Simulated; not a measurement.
# C2H3LiOZn: results and run times by method

C2H3LiOZn has 8 atoms, and is taken here as neutral and with spin multiplicity 1. A run at the r²SCAN-D4/def2-SVP level (97 basis functions) needed 1.5 s, on 1 thread of an AMD EPYC 9R45 (Zen 5). Every run below took under ten seconds.

Neighbour distances include: Zn–C 2.34 Å, Li–Zn 2.44 Å, C–O 1.27 Å, C–C 1.53 Å. Single points, computed with an electronic-structure code. Each run used 1 thread of an AMD EPYC 9R45 (Zen 5).
- r²SCAN-D4 (def2-SVP, 97 functions; no search from other starts): 1.5 s; energy −1939.64107 hartree
- HF (STO-3G, 41 functions): 0.78 s; energy −1914.99173 hartree

No ratio is drawn from the two times, since the runs differ in settings.

The r²SCAN-D4/def2-SVP run was launched with `dft run input.yaml --threads 1 --pin off --max-ram 2610MiB --events-out events.jsonl --progress --plain --runs-dir runs`.

Times are wall-clock times, each measured once on a host shared with other jobs, which makes it rough. The times of the program are those of a development build of December 2026. Unless noted, its times include a search for a lower state from other starts. Results belong to these settings; their convergence is not shown here.
